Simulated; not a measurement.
The cost of calculations on C3H10AlNO

C3H10AlNO has 16 atoms, and is taken here with a charge of +1 and with spin multiplicity 2. A run at the CCSD(T)/def2-TZVPP level (337 basis functions) needed 62 s, on one NVIDIA H100 GPU and 2 threads of an AMD EPYC 7R13 (Zen 3). Every run below took under five minutes.

Neighbour distances include: Al–O 1.69 Å, Al–N 1.77 Å, C–O 1.39 Å, C–N 1.44 Å. Single points, run with an electronic-structure code. Settings: unrestricted. Hardware for each run: one NVIDIA H100 GPU and 2 threads of an AMD EPYC 7R13 (Zen 3).

Method     Basis                       Energy (hartree)  Correlation energy (hartree)  Wall time  Notes
PBE-D4     def2-TZVPP (337 functions)  −492.16587        –                             11 s
r²SCAN-D4  def2-TZVPP (337 functions)  −492.44537        –                             6.5 s
B3LYP-D4   def2-TZVPP (337 functions)  −492.65985        –                             4.2 s
PBE0-D4    def2-TZVPP (337 functions)  −492.20651        –                             4.1 s
ωB97M-V    def2-TZVPP (337 functions)  −492.46886        –                             6.5 s
B2PLYP     def2-TZVPP (337 functions)  −492.28234        –                             13 s       10 frozen orbitals
MP2        def2-QZVPP (655 functions)  −491.65479        −1.06863                      8.1 s      10 frozen orbitals
CCSD(T)    def2-TZVPP (337 functions)  −491.66773        −1.10126                      62 s       10 frozen orbitals

No ratio to PBE-D4/def2-TZVPP is drawn for the higher levels, because of different settings or searches for a lower state.

The CCSD(T)/def2-TZVPP run was launched with:
    dft run in.yaml --threads 2 --pin off --events-out ev --progress --plain --max-ram 20480MiB --backend cuda --devices 0, --max-vram 18GiB

Times are wall-clock times, each measured once on a host shared with other jobs, which makes it rough. Other jobs may have used the GPU too. The program was a development build of December 2026, and later builds may differ in speed. Unless noted, its times include a search for a lower state from other starts. The results hold for the settings shown, and need not be converged.
